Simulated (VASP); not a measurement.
# Timings for CuTl3: PBE, r²SCAN and more

The system is a crystal of composition CuTl3. A run at the r²SCAN level (4 atoms, 7×7×7 k mesh) needed 12 min in VASP, with 1 MPI rank on an Intel Xeon.

Cell: 4 atoms, space group I4/mmm, edges of 5.943 Å, angles of 134.8°, 134.8° and 65.9°, 26.06 Å³ per atom. Single points with forces and stress, run with VASP 6.6.1. Settings: no spin polarisation.

| Method | Basis | k mesh | Gap (eV) | Pressure (GPa) | Wall time | Hardware | Notes |
| --- | --- | --- | --- | --- | --- | --- | --- |
| LDA | PAW (Cu, Tl_d), 520 eV | 13×13×13 | none | −5.0 | 17 min | 1 MPI rank, AMD EPYC (Zen 5) | also fields on a grid |
| PBE | PAW (Cu, Tl_d), 520 eV | 8×8×8 | none | 0.2 | 2.8 min | 1 MPI rank, Intel Xeon 6975P-C (Granite Rapids) |  |
| r²SCAN | PAW (Cu, Tl_d), 660 eV | 7×7×7 | none | −1.3 | 12 min | 1 MPI rank, Intel Xeon | also fields on a grid |

No ratio to PBE is drawn for r²SCAN, since the runs differ in hardware and settings. The time of r²SCAN includes a first step with PBE, which took 3.3 min.

Each step of the r²SCAN run was launched with `mpirun -np 1 vasp_std > vasp.out`.

Each time is the wall time of a single run on a shared host, where other jobs can slow it. The results hold for the settings shown, and need not be converged.
